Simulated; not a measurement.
# C2H7FSn: results and run times by method

C2H7FSn (SMILES FC[CH2][SnH3]) has 11 atoms, and is taken here as neutral and with spin multiplicity 3, which need not be its ground state. A run at the r²SCAN-D4/def2-SVP level (103 basis functions) took 4.8 s, on 2 threads of an Arm Neoverse V1.

Neighbour distances include: Sn–C 2.17 Å, C–F 1.37 Å, C–C 1.51 Å, Sn–H 1.65 to 1.66 Å. Single point, run with an electronic-structure code. Settings: def2-SVP (103 functions); unrestricted; no search from other starts; core potential. r²SCAN-D4 took 4.8 s on 2 threads of an Arm Neoverse V1. Result: energy −394.12381 hartree.

Another geometry was used too. Neighbour distances include: Sn–C 2.15 Å, C–F 1.39 Å, C–C 1.50 Å, Sn–H 1.71 Å. Single point, computed with an electronic-structure code. Settings: def2-SVPD (151 functions); unrestricted; core potential. B97M-V took 12 s on 4 threads of an AMD EPYC 9R45 (Zen 5). Result: energy −394.11119 hartree.

The r²SCAN-D4/def2-SVP run was launched with `dft run input.yaml --threads 2 --pin off --max-ram 4350MiB --events-out events.jsonl --progress --plain --runs-dir runs`.

Times are wall-clock times, each measured once on a shared host, where other jobs can slow it. The program was a development build of December 2026, and later builds may differ in speed. Unless noted, its times include a search for a lower state from other starts. Results belong to these settings; their convergence is not shown here.
